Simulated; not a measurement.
# How long does CCSD(T) take for C5HAlF8O2?

C5HAlF8O2 (SMILES FC(F)(F)C1=CC(C(F)(F)F)=[O+][Al-]([F])([F])[O]1) has 17 atoms, and is taken here as neutral and with spin multiplicity 1. A run at the CCSD(T)/def2-TZVPP level (521 basis functions) finished in 86 s, on one NVIDIA H100 GPU and 11 threads of an AMD EPYC 7R13 (Zen 3). Every run below took under five minutes.

Neighbour distances include: Al–F 1.64 Å, Al–O 1.82 Å, C–F 1.32 to 1.33 Å, C–O 1.26 Å. Single points, run with an electronic-structure code. Hardware for each run: one NVIDIA H100 GPU and 11 threads of an AMD EPYC 7R13 (Zen 3).

| Method | Basis | Energy (hartree) | Correlation energy (hartree) | HOMO–LUMO gap (eV) | Dipole (D) | Wall time | Notes |
| --- | --- | --- | --- | --- | --- | --- | --- |
| BLYP-D4 | def2-TZVPP (521 functions) | −1383.43695 | – | 3.27 | – | 2.2 s |  |
| revPBE-D4 | def2-TZVPP (521 functions) | −1383.14304 | – | 3.30 | – | 1.8 s |  |
| B97M-V | def2-TZVPP (521 functions) | −1383.15471 | – | 3.71 | – | 2.5 s |  |
| r²SCAN-D4 | def2-TZVPP (521 functions) | −1383.02508 | – | 3.61 | 3.65 | 2.5 s | also forces |
| HSE06-D4 | def2-TZVPP (521 functions) | −1382.24267 | – | 4.49 | – | 2.6 s |  |
| PBE0-D4 | def2-TZVPP (521 functions) | −1382.29686 | – | 5.26 | – | 2.1 s |  |
| ωB97X-V | def2-TZVPP (521 functions) | −1383.12247 | – | 9.65 | – | 2.5 s |  |
| B2PLYP | def2-TZVPP (521 functions) | −1382.75060 | – | – | – | 2.9 s | 20 frozen orbitals |
| MP2 | def2-QZVPP (955 functions) | −1381.46391 | −3.55284 | – | – | 5.5 s | 20 frozen orbitals |
| RPA@PBE | def2-TZVPP (521 functions) | −1382.53236 | −4.88642 | – | – | 3.3 s | 20 frozen orbitals |
| CCSD(T) | def2-TZVPP (521 functions) | −1381.24396 | −3.39086 | – | – | 86 s | 20 frozen orbitals |

No ratio to BLYP-D4/def2-TZVPP is drawn for the higher levels, because of different settings or a GPU on a shared host.

The CCSD(T)/def2-TZVPP run was launched with `dft run in.yaml --threads 11 --pin off --events-out ev --progress --plain --max-ram 120832MiB --backend cuda --devices 0, --max-vram 75GiB`.

Times are wall-clock times, each measured once on a host shared with other jobs, which makes it rough. The times of the program are those of a development build of December 2026. Unless noted, its times include a search for a lower state from other starts. Results belong to these settings; their convergence is not shown here.
